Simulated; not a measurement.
# How long does HSE06 take for AlAs?

The system is a periodic cell of composition AlAs. A run at the HSE06 level (24 atoms, 1×1×1 shifted k mesh) finished in 17 s, on one NVIDIA H100 GPU and 2 threads of an AMD EPYC 7R13 (Zen 3). Every run below took under a minute.

Cell: 24 atoms, space group F-43m, edges of 8.024, 8.024 and 12.037 Å, angles of 60°, 22.83 Å³ per atom. Single points with forces, populations and analysis of states, computed with an electronic-structure code. Settings: plane waves to 420 eV with PAW; a 1×1×1 shifted k mesh; no spin polarisation; symmetry off.

| Method | Gap (eV) | Largest force (eV/Å) | Wall time | Hardware | Notes |
| --- | --- | --- | --- | --- | --- |
| PBEsol | 1.81 | 0.132 | 9.3 s | 2 threads, AMD EPYC 7R13 (Zen 3) | also stress |
| HSE06 | – | 0.119 | 17 s | 1 × NVIDIA H100 + 2 threads, AMD EPYC 7R13 (Zen 3) |  |

No cost ratio is given, since the runs differ in hardware and settings. At one k point in this cell, the results of HSE06 may be off.

The HSE06 run was launched with `dft run in.yaml --threads 2 --pin off --max-ram 30400MiB --runs-dir r --events-out ev --progress --plain --backend cuda --devices 0, --max-vram 18GiB`.

Each time is the wall time of a single run on a shared host, where other jobs can slow it. Other jobs may have used the GPU too. The times of the program are those of a development build of December 2026. Gaps are read on the k mesh, which can miss the band edges. The 1×1×1 mesh is coarse, and a denser one would cost more. The results hold for the settings shown, and need not be converged.
